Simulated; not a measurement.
# C4H13BO at 11 levels of theory: results, times and hardware

C4H13BO (SMILES C[OH+][B-](C)(C)C) has 19 atoms, and is taken here as neutral and with spin multiplicity 1. A run at the CCSD(T)/def2-SVP level (149 basis functions) needed 36 s, on 4 threads of an Arm Neoverse V1.

Neighbour distances include: C–O 1.43 Å, B–O 1.77 Å, B–C 1.60 Å, O–H 0.96 Å. Single points, run with an electronic-structure code. Hardware for each run: 4 threads of an Arm Neoverse V1.

| Method | Basis | Energy (hartree) | Correlation energy (hartree) | HOMO–LUMO gap (eV) | Dipole (D) | Wall time | Notes |
| --- | --- | --- | --- | --- | --- | --- | --- |
| LDA | def2-TZVPP (368 functions) | −258.06362 | – | 5.54 | – | 2.7 s |  |
| revPBE-D4 | def2-TZVPP (368 functions) | −260.38873 | – | 5.70 | – | 4.5 s |  |
| B97M-V | def2-TZVPP (368 functions) | −260.42986 | – | 6.24 | – | 19 s |  |
| r²SCAN-D4 | def2-TZVPP (368 functions) | −260.27974 | – | 6.54 | 3.74 | 10 s | also forces |
| HSE06-D4 | def2-TZVPP (368 functions) | −260.10869 | – | 7.11 | – | 7.5 s |  |
| LC-ωPBE | def2-TZVPP (368 functions) | −260.28081 | – | 12.79 | – | 6.0 s |  |
| PBE0-D4 | def2-TZVPP (368 functions) | −260.12579 | – | 7.89 | – | 7.0 s |  |
| B2PLYP | def2-TZVPP (368 functions) | −260.19712 | – | – | – | 14 s | 6 frozen orbitals |
| MP2 | def2-TZVPP (368 functions) | −259.77644 | −1.08811 | – | – | 13 s | 6 frozen orbitals |
| RPA@PBE | def2-TZVPP (368 functions) | −260.45975 | −1.83012 | – | – | 15 s | 6 frozen orbitals |
| CCSD(T) | def2-SVP (149 functions) | −259.38545 | −0.98667 | – | – | 36 s | 6 frozen orbitals |

At the same numerical settings on the same kind of machine, B2PLYP/def2-TZVPP took about 5.3 times as long as LDA/def2-TZVPP, MP2/def2-TZVPP about 4.9 times and RPA@PBE/def2-TZVPP about 5.6 times. No ratio to LDA/def2-TZVPP is drawn for r²SCAN-D4/def2-TZVPP or CCSD(T)/def2-SVP, since the runs differ in settings.

The CCSD(T)/def2-SVP run was launched with `dft run in.yaml --threads 4 --pin off --events-out ev --progress --plain --max-ram 11315MiB`.

Each time is the wall time of a single run on a shared host, where other jobs can slow it. The program was a development build of December 2026, and later builds may differ in speed. Unless noted, its times include a search for a lower state from other starts. The results hold for the settings shown, and need not be converged.
